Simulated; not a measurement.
WCu2: results and run times by method

The system is a crystal of composition WCu2. A run at the r²SCAN level (6 atoms, 12×12×4 k mesh) needed 29 s, on 1 thread of an Intel Xeon Platinum 8488C (Sapphire Rapids). Every run below took under a minute.

Starting cell: 6 atoms, space group P-3m1, edges of 2.680, 2.680 and 13.120 Å, angles of 90°, 90° and 120°, 13.60 Å³ per atom. Relaxation of cell and atoms, run with an electronic-structure code. Settings: plane waves to 420 eV with PAW; a 7×7×2 k mesh; no spin polarisation. PBE took 42 s on 1 thread of an Intel Xeon Platinum 8488C (Sapphire Rapids). Result: relaxed volume 13.84 Å³/atom, no gap.

Another cell: 6 atoms, space group P-3m1, edges of 2.712, 2.712 and 13.018 Å, angles of 90°, 90° and 120°, 13.82 Å³ per atom. Single point with forces and stress, run with an electronic-structure code. Settings: plane waves to 500 eV with PAW; a 12×12×4 k mesh; no spin polarisation. r²SCAN took 29 s on 1 thread of an Intel Xeon Platinum 8488C (Sapphire Rapids). Result: no gap, pressure −5.2 GPa, largest force 0.047 eV/Å.

The r²SCAN run was launched with:
    dft run input.yaml --threads 1 --pin off --max-ram 2560MiB --backend cpu --events-out ev --progress --plain --runs-dir out

Each time is the wall time of a single run on a host shared with other jobs, which makes it rough. The program was a development build of December 2026, and later builds may differ in speed. Results belong to these settings; their convergence is not shown here.
